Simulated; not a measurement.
# C4H5F: results and run times by method

C4H5F has 10 atoms, and is taken here with a charge of −1 and with spin multiplicity 2. A run at the B3LYP5/x2c-TZVPPall level (225 basis functions) took 10 s, on 2 threads of an Arm Neoverse V1. Every run below took under five minutes.

Neighbour distances: C–F 1.40 Å, C–C 1.30 to 1.50 Å, C–H 1.08 to 1.09 Å. Single point with forces, run with an electronic-structure code. Settings: ANO-RCC-VTZP (220 functions); unrestricted. LC-ωPBE took 73 s on 2 threads of an Arm Neoverse V1. Result: energy −255.24645 hartree.

Another geometry was used too. Neighbour distances: C–F 1.30 Å, C–C 1.21 to 1.65 Å, C–H 0.93 to 1.15 Å. The geometry need not be a minimum. Single point, computed with an electronic-structure code. Settings: x2c-TZVPPall (225 functions); unrestricted; density fitting. B3LYP5 took 10 s on 2 threads of an Arm Neoverse V1. Result: energy −255.16116 hartree.

The B3LYP5/x2c-TZVPPall run was launched with `dft run in.yaml --threads 2 --pin off --events-out ev --progress --plain --max-ram 4352MiB`.

Each time is the wall time of a single run on a shared host, where other jobs can slow it. The times of the program are those of a development build of December 2026. Unless noted, its times include a search for a lower state from other starts. Results belong to these settings; their convergence is not shown here.
